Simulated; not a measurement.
# Timings for CH6GaSi2: HF and r²SCAN

CH6GaSi2 has 10 atoms, and is taken here with a charge of +1 and with spin multiplicity 1. A run at the r²SCAN-D4/def2-SVP level (112 basis functions) took 7.2 s, on 2 threads of an AMD EPYC (Zen 3). Every run below took under ten seconds.

Neighbour distances: Ga–Si 2.82 Å, Si–C 1.92 Å, Si–H 1.46 to 1.50 Å, C–H 1.09 to 1.10 Å. Single points, run with an electronic-structure code. Each run used 2 threads of an AMD EPYC (Zen 3).

| Method | Basis | Energy (hartree) | Wall time | Notes |
| --- | --- | --- | --- | --- |
| r²SCAN-D4 | def2-SVP (112 functions) | −2544.70177 | 7.2 s | no search from other starts |
| HF | STO-3G (47 functions) | −2512.73173 | 9.7 s |  |

No cost ratio is given, since the runs differ in settings.

The r²SCAN-D4/def2-SVP run was launched with `dft run input.yaml --threads 2 --pin off --max-ram 4350MiB --events-out events.jsonl --progress --plain --runs-dir runs`.

Each time is the wall time of a single run on a host shared with other jobs, which makes it rough. The times of the program are those of a development build of December 2026. Unless noted, its times include a search for a lower state from other starts. Results belong to these settings; their convergence is not shown here.
